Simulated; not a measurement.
# Timings for CH5AlSeSn: HF and r²SCAN

CH5AlSeSn has 9 atoms, and is taken here as neutral and with spin multiplicity 1. A run at the r²SCAN-D4/def2-SVP level (115 basis functions) needed 2.9 s, on 2 threads of an Arm Neoverse V1. Every run below took under ten seconds.

Neighbour distances include: Sn–Se 2.48 Å, Al–Sn 2.93 Å, C–Se 2.05 Å, Al–C 2.02 Å. Single points, run with an electronic-structure code. Hardware for each run: 2 threads of an Arm Neoverse V1.

| Method | Basis | Energy (hartree) | Wall time | Notes |
| --- | --- | --- | --- | --- |
| r²SCAN-D4 | def2-SVP (115 functions) | −2899.03863 | 2.9 s | no search from other starts; core potential |
| HF | STO-3G (64 functions) | −8616.17414 | 0.85 s |  |

No ratio is drawn from the two times, since the runs differ in settings.

The r²SCAN-D4/def2-SVP run was launched with `dft run input.yaml --threads 2 --pin off --max-ram 4350MiB --events-out events.jsonl --progress --plain --runs-dir runs`.

Times are wall-clock times, each measured once on a shared host, where other jobs can slow it. The program was a development build of December 2026, and later builds may differ in speed. Unless noted, its times include a search for a lower state from other starts. Results belong to these settings; their convergence is not shown here.
